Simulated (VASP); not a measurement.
# SrBe13 at 2 levels of theory: results, times and hardware

The system is a periodic cell of composition SrBe13. A relaxation of cell and atoms at the r²SCAN level (28 atoms, 6×6×6 k mesh) finished in 66 min in VASP, with 1 MPI rank on an Intel Xeon.

Starting cell: 28 atoms, space group Fm-3c, edges of 7.367 Å, angles of 60°, 10.10 Å³ per atom. Relaxations of cell and atoms, run with VASP 6.6.1. Settings: a 6×6×6 k mesh; no spin polarisation.

| Method | Basis | Relaxed volume (Å³/atom) | Gap (eV) | Wall time | Hardware |
| --- | --- | --- | --- | --- | --- |
| PBE | PAW (Be, Sr_sv), 600 eV | 10.03 | none | 9.2 min | 1 × NVIDIA H100 + 1 MPI rank, AMD EPYC 7R13 (Zen 3) |
| r²SCAN | PAW (Be, Sr_sv), 660 eV | 10.08 | none | 66 min | 1 MPI rank, Intel Xeon |

No ratio is drawn from the two times, since the runs differ in hardware and settings. The time of r²SCAN includes a first relaxation with PBE, which took 22 min. A busy host probably lengthened the run of PBE.

Each step of the r²SCAN run was launched with `mpirun -np 1 vasp_std > vasp.out`.

Each time is the wall time of a single run on a host shared with other jobs, which makes it rough. Other jobs may have used the GPU too. Results belong to these settings; their convergence is not shown here.
